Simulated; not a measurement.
# InB10: results and run times by method

InB10 has 11 atoms, and is taken here with a charge of +1 and with spin multiplicity 3, which need not be its ground state. A run at the PBE0-D4/def2-TZVP level (360 basis functions) took 24 s, on 4 threads of an Intel Xeon Platinum 8581C (Emerald Rapids). Every run below took under a minute.

Neighbour distances: In–B 2.59 Å, B–B 1.59 to 1.81 Å. Single points, computed with an electronic-structure code. Settings: def2-TZVP (360 functions); unrestricted; no search from other starts; core potential. Each one ran with 4 threads of an Intel Xeon Platinum 8581C (Emerald Rapids).
- PBE-D4 (started from an earlier run): 8.0 s; energy −437.87753 hartree
- r²SCAN-D4 (started from an earlier run): 17 s; energy −438.15442 hartree
- PBE0-D4: 24 s; energy −437.89877 hartree

No ratio to PBE-D4 is drawn for r²SCAN-D4 or PBE0-D4, because of different settings or a start from an earlier run.

The PBE0-D4 run was launched with `dft run in.yaml --threads 4 --pin off --events-out ev --progress --plain --max-ram 4787MiB`.

Times are wall-clock times, each measured once on a host shared with other jobs, which makes it rough. The program was a development build of December 2026, and later builds may differ in speed. The results hold for the settings shown, and need not be converged.
